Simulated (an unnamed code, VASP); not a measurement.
# The cost of calculations on CaNi2Si

The system is a crystal of composition CaNi2Si. A relaxation of cell and atoms at the r²SCAN level (8 atoms, 5×5×2 k mesh) took 23 s in the unnamed code, on 1 thread of an AMD EPYC 9R45 (Zen 5).

Starting cell: 8 atoms, space group P6_3/mmc, edges of 4.014, 4.014 and 9.912 Å, angles of 90°, 90° and 60°, 17.29 Å³ per atom. Relaxation of cell and atoms, computed with the unnamed code. Settings: plane waves to 500 eV with PAW; a 5×5×2 k mesh; no spin polarisation. r²SCAN took 23 s on 1 thread of an AMD EPYC 9R45 (Zen 5). Result: relaxed volume 16.71 Å³/atom, no gap.

Another cell: 8 atoms, space group P6_3/mmc, edges of 4.004, 4.004 and 9.886 Å, angles of 90°, 90° and 120°, 17.16 Å³ per atom. Single point with forces, stress and populations, run with VASP 6.6.1. Settings: plane waves to 600 eV with PAW (Ca_sv, Ni, Si); a 6×6×3 k mesh; spin-polarised; PBE+U (U = 6.2 eV on Ni). Result: no gap, pressure −5.0 GPa, largest force 0.145 eV/Å.

The r²SCAN run was launched with `dft run input.yaml --threads 1 --pin off --max-ram 2560MiB --backend cpu --events-out ev --progress --plain --runs-dir out`.

Times are wall-clock times, each measured once on a shared host, where other jobs can slow it. The times of the unnamed code are those of a development build of December 2026. Results belong to these settings; their convergence is not shown here.
